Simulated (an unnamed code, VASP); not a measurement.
# What r²SCAN cost for Tl2SbP3

The system is a crystal of composition Tl2SbP3. A relaxation of cell and atoms at the r²SCAN+rVV10 level (6 atoms, 12×12×2 k mesh) finished in 53 min in VASP, with 1 MPI rank on an AMD EPYC (Zen 5).

Starting cell: 6 atoms, space group P-3m1, edges of 3.919, 3.919 and 9.819 Å, angles of 90°, 90° and 120°, 21.77 Å³ per atom. Relaxation of cell and atoms, run with VASP 6.6.1. Settings: plane waves to 550 eV with PAW (P, Sb, Tl_d); a 12×12×2 k mesh; no spin polarisation. r²SCAN+rVV10 took 53 min with 1 MPI rank on an AMD EPYC (Zen 5). Result: relaxed volume 22.13 Å³/atom, no gap.

The time of r²SCAN+rVV10 includes a first relaxation with PBE, which took 13 min.

Starting cell: 6 atoms, space group P-3m1, edges of 4.400, 4.400 and 10.883 Å, angles of 90°, 90° and 120°, 30.42 Å³ per atom. Relaxation of cell and atoms, run with the unnamed code. Settings: plane waves to 420 eV with PAW; a 6×6×2 k mesh; no spin polarisation; PBEsol. Result: relaxed volume 21.77 Å³/atom, no gap.

Each step of the r²SCAN+rVV10 run was launched with `mpirun -np 1 vasp_std > vasp.out`.

Each time is the wall time of a single run on a shared host, where other jobs can slow it. The unnamed code was a development build of December 2026. Results belong to these settings; their convergence is not shown here.
